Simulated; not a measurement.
# CH6BBrSi at 11 levels of theory: results, times and hardware

CH6BBrSi (SMILES CB([SiH3])Br) has 10 atoms, and is taken here as neutral and with spin multiplicity 1. A run at the CCSD(T)/def2-TZVPP level (236 basis functions) needed 34 s, on 4 threads of an AMD EPYC 9R45 (Zen 5). Every run below took under a minute.

Neighbour distances include: B–Br 1.92 Å, B–Si 2.02 Å, B–C 1.55 Å, Si–H 1.49 Å. Single points, run with an electronic-structure code. Hardware for each run: 4 threads of an AMD EPYC 9R45 (Zen 5).

| Method | Basis | Energy (hartree) | Correlation energy (hartree) | HOMO–LUMO gap (eV) | Dipole (D) | Wall time | Notes |
| --- | --- | --- | --- | --- | --- | --- | --- |
| LDA | def2-TZVPP (236 functions) | −2924.85222 | – | 3.55 | – | 0.50 s |  |
| revPBE-D4 | def2-TZVPP (236 functions) | −2929.98910 | – | 3.68 | – | 0.70 s |  |
| B97M-V | def2-TZVPP (236 functions) | −2929.74831 | – | 4.24 | – | 2.6 s |  |
| r²SCAN-D4 | def2-TZVPP (236 functions) | −2930.18524 | – | 4.15 | 1.44 | 1.4 s | also forces |
| HSE06-D4 | def2-TZVPP (236 functions) | −2929.75992 | – | 4.96 | – | 1.2 s |  |
| PBE0-D4 | def2-TZVPP (236 functions) | −2929.76740 | – | 5.74 | – | 1.1 s |  |
| r²SCAN0-D4 | def2-TZVPP (236 functions) | −2930.17807 | – | 6.05 | – | 1.6 s |  |
| B2PLYP | def2-TZVPP (236 functions) | −2929.69521 | – | – | – | 1.9 s | 16 frozen orbitals |
| MP2 | def2-QZVPP (453 functions) | −2928.54132 | −1.02439 | – | – | 7.0 s | 16 frozen orbitals |
| RPA@PBE | def2-TZVPP (236 functions) | −2928.55956 | −1.15649 | – | – | 1.6 s | 16 frozen orbitals |
| CCSD(T) | def2-TZVPP (236 functions) | −2928.21114 | −0.75525 | – | – | 34 s | 16 frozen orbitals |

At the same numerical settings on the same kind of machine, B2PLYP/def2-TZVPP took about 0.71 times as long as B97M-V/def2-TZVPP, RPA@PBE/def2-TZVPP about 0.60 times and CCSD(T)/def2-TZVPP about 13 times. A ratio under one can come from fewer iterations or a quieter host. No ratio to B97M-V/def2-TZVPP is drawn for MP2/def2-QZVPP, since the runs differ in settings.

The CCSD(T)/def2-TZVPP run was launched with `dft run in.yaml --threads 4 --pin off --events-out ev --progress --plain --max-ram 10444MiB`.

Times are wall-clock times, each measured once on a host shared with other jobs, which makes it rough. The times of the program are those of a development build of December 2026. Unless noted, its times include a search for a lower state from other starts. The results hold for the settings shown, and need not be converged.
